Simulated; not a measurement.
# How long does r²SCAN take for C2H5KOSn?

C2H5KOSn has 10 atoms, and is taken here as neutral and with spin multiplicity 1. A run at the r²SCAN-D4/def2-SVP level (117 basis functions) finished in 3.6 s, on 2 threads of an Arm Neoverse V1.

Neighbour distances include: K–Sn 3.11 Å, Sn–O 1.83 Å, K–O 2.31 Å, C–C 1.32 Å. No bond of normal length joins C2H4 and KSnHO, which come within 3.40 Å. Single points, computed with an electronic-structure code. Hardware for each run: 2 threads of an Arm Neoverse V1.
- r²SCAN-D4 (def2-SVP, 117 functions; no search from other starts; core potential): 3.6 s; energy −968.37244 hartree
- HF (STO-3G, 60 functions): 0.79 s; energy −6707.74986 hartree

No cost ratio is given, since the runs differ in settings.

The r²SCAN-D4/def2-SVP run was launched with `dft run input.yaml --threads 2 --pin off --max-ram 4350MiB --events-out events.jsonl --progress --plain --runs-dir runs`.

Times are wall-clock times, each measured once on a shared host, where other jobs can slow it. The program was a development build of December 2026, and later builds may differ in speed. Unless noted, its times include a search for a lower state from other starts. Results belong to these settings; their convergence is not shown here.
